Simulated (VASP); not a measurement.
# Timings for SrBeTe5: PBE and r²SCAN

The system is a crystal of composition SrBeTe5. A run at the r²SCAN level (7 atoms, 8×8×4 k mesh) finished in 48 min in VASP, with 1 MPI rank on an Intel Xeon Platinum 8259CL (Cascade Lake).

Cell: 7 atoms, space group P4/mmm, edges of 4.887, 4.887 and 9.062 Å, angles of 90°, 30.92 Å³ per atom. Single points with forces and stress, computed with VASP 6.6.1. Settings: an 8×8×4 k mesh; no spin polarisation.

| Method | Basis | Gap (eV) | Pressure (GPa) | Largest force (eV/Å) | Wall time | Hardware | Notes |
| --- | --- | --- | --- | --- | --- | --- | --- |
| PBE | PAW (Be, Sr_sv, Te), 600 eV | none | 0.0 | 0.008 | 3.4 min | 1 MPI rank, Intel Xeon | also fields on a grid |
| r²SCAN | PAW (Be, Sr_sv, Te), 660 eV | none | −0.1 | 0.223 | 48 min | 1 MPI rank, Intel Xeon Platinum 8259CL (Cascade Lake) |  |

No cost ratio is given, since the runs differ in hardware and settings. The time of r²SCAN includes a first step with PBE, which took 11 min.

Each step of the r²SCAN run was launched with `mpirun -np 1 vasp_std > vasp.out`.

Each time is the wall time of a single run on a shared host, where other jobs can slow it. Results belong to these settings; their convergence is not shown here.
